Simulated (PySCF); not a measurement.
# C8H16Si: results and run times by method

C8H16Si (SMILES C=CC1C[SiH](CCC)C1) has 25 atoms, and is taken here as neutral and with spin multiplicity 1. An NMR calculation at the PBE0/pcSseg-1 level (240 basis functions) took 41 s in PySCF, on 1 thread of an Arm Neoverse V2. Every run below took under a minute.

Neighbour distances: Si–C 1.88 to 1.90 Å, C–C 1.33 to 1.56 Å, Si–H 1.50 Å, C–H 1.09 to 1.11 Å. NMR calculations, computed with PySCF 2.14.0 (with in-house routines). Settings: pcSseg-1 (240 functions); density fitting. Hardware for each run: 1 thread of an Arm Neoverse V2.

| Method | Mean C shielding (ppm) | Mean H shielding (ppm) | HOMO–LUMO gap (eV) | Wall time | Notes |
| --- | --- | --- | --- | --- | --- |
| KT2 | 131.7 | 29.02 | 5.24 | 56 s |  |
| PBE0 | 132.0 | 29.14 | 7.38 | 41 s | also field gradients |

No cost ratio is given, since the runs differ in settings.

Times are wall-clock times, each measured once on a host shared with other jobs, which makes it rough. Results belong to these settings; their convergence is not shown here.
